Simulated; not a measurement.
# What PBE and PBE0 cost for C2H6Al2Cl4

C2H6Al2Cl4 has 14 atoms, and is taken here with a charge of −1 and with spin multiplicity 2. A run at the PBE0-D4/def2-SVP level (166 basis functions) finished in 13 s, on 4 threads of an Arm Neoverse V1. Every run below took under a minute.

Neighbour distances: Al–Cl 2.12 Å, Al–Al 2.56 Å, Al–C 2.11 Å, C–H 1.11 to 1.12 Å. Single points, computed with an electronic-structure code. Settings: def2-SVP (166 functions); unrestricted; no search from other starts. Each run used 4 threads of an Arm Neoverse V1.
- PBE-D4 (started from an earlier run): 6.0 s; energy −2403.84652 hartree
- PBE0-D4: 13 s; energy −2404.06590 hartree
- r²SCANh-D4 (started from an earlier run): 22 s; energy −2404.76634 hartree

No ratio to PBE-D4 is drawn for PBE0-D4 or r²SCANh-D4, because of different settings or a start from an earlier run. The highest filled level lies above zero in at least one run, where the extra charge is then held only by the finite basis.

The PBE0-D4 run was launched with `dft run in.yaml --threads 4 --pin off --events-out ev --progress --plain --max-ram 4787MiB`.

Times are wall-clock times, each measured once on a host shared with other jobs, which makes it rough. The times of the program are those of a development build of December 2026. The results hold for the settings shown, and need not be converged.
